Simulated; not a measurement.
# What PBE and HSE06 cost for Zr27CH2O56

The system is a slab of composition Zr27CH2O56. A run at the HSE06-D3(BJ) level (86 atoms, 1×1×1 k mesh) took 14 s, on one NVIDIA H100 GPU and 4 threads of an AMD EPYC 7R13 (Zen 3). Every run below took under a minute.

Cell: 86 atoms, edges of 10.798, 10.798 and 22.847 Å, angles of 90°, 90° and 60°. Single points, run with an electronic-structure code. Settings: a 1×1×1 k mesh; no spin polarisation. Each run used one NVIDIA H100 GPU and 4 threads of an AMD EPYC 7R13 (Zen 3).
- PBE (plane waves to 420 eV with PAW; also forces): 3.6 s; gap 2.99 eV, largest force 0.599 eV/Å
- r²SCAN (plane waves to 500 eV with PAW; also forces): 5.8 s; gap 3.47 eV, largest force 0.823 eV/Å
- HSE06-D3(BJ) (plane waves to 420 eV with PAW): 14 s; gap 4.74 eV

No ratio to PBE is drawn for r²SCAN or HSE06-D3(BJ), since the runs differ in settings. The gap is 1.75 eV wider with HSE06-D3(BJ) than with PBE. The forces show that the atoms are well away from equilibrium.

Times are wall-clock times, each measured once on a shared host, where other jobs can slow it. Other jobs may have used the GPU too. The times of the program are those of a development build of December 2026. Gaps lie between the cell's highest filled and lowest empty level on the k mesh. The results hold for the settings shown, and need not be converged.
